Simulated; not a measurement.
Timings for HfH2O: PBE, CCSDT(Q) and more

HfH2O has 4 atoms, and is taken here as neutral and with spin multiplicity 5, which need not be its ground state. A run at the CCSDT(Q)/def2-SVP level (56 basis functions) needed 7.6 min, on 1 thread of an Arm Neoverse V1. Every run below took under ten minutes.

Neighbour distances: Hf–O 2.43 Å, O–H 0.96 Å. Single points, computed with an electronic-structure code. Settings: core potential.

Method     Basis                       Energy (hartree)  Correlation energy (hartree)  Dipole (D)  Wall time  Hardware                                            Notes
PBE        def2-SVP (56 functions)     −124.12780        –                             –           28 s       1 thread, Arm Neoverse V1                           unrestricted
r²SCAN     def2-SVP (56 functions)     −124.18074        –                             4.24        93 s       1 thread, Arm Neoverse V1                           unrestricted; also forces
HF         def2-SVP (56 functions)     −123.29930        –                             –           7.0 s      1 thread, Arm Neoverse V1                           unrestricted
B3LYP      def2-SVP (56 functions)     −124.20393        –                             –           34 s       1 thread, Arm Neoverse V1                           unrestricted
CAM-B3LYP  def2-SVP (56 functions)     −124.10505        –                             –           13 s       1 thread, Arm Neoverse V1                           unrestricted
r²SCANh    def2-SVP (56 functions)     −124.15963        –                             –           61 s       1 thread, Arm Neoverse V1                           unrestricted
B2PLYP     def2-SVP (56 functions)     −123.93679        –                             –           24 s       1 thread, Arm Neoverse V1                           5 frozen orbitals; unrestricted
MP2        def2-SVP (56 functions)     −123.52581        −0.23056                      –           22 s       1 thread, Arm Neoverse V1                           5 frozen orbitals; restricted open-shell
RPA@PBE    def2-SVP (56 functions)     −123.68520        −0.40384                      –           34 s       1 thread, Arm Neoverse V1                           5 frozen orbitals; unrestricted
RPA@PBE    def2-TZVPP (115 functions)  −123.91320        −0.53139                      –           61 s       1 × NVIDIA H100 + 2 threads, AMD EPYC 7R13 (Zen 3)  5 frozen orbitals; unrestricted
CCSD(T)    def2-SVP (56 functions)     −123.54957        −0.25026                      –           3.3 min    1 thread, Arm Neoverse V1                           5 frozen orbitals; unrestricted
CCSDT(Q)   def2-SVP (56 functions)     −123.55064        −0.25134                      –           7.6 min    1 thread, Arm Neoverse V1                           5 frozen orbitals; unrestricted

No ratio to PBE/def2-SVP is drawn for the higher levels, because of different hardware or settings or searches for a lower state. CCSDT(Q)/def2-SVP lies 1.07 millihartree below CCSD(T)/def2-SVP.

The CCSDT(Q)/def2-SVP run was launched with:
    dft run in.yaml --threads 1 --pin off --events-out ev --progress --plain --max-ram 2393MiB

Times are wall-clock times, each measured once on a shared host, where other jobs can slow it. Other jobs may have used the GPU too. The program was a development build of December 2026, and later builds may differ in speed. Unless noted, its times include a search for a lower state from other starts. Results belong to these settings; their convergence is not shown here.
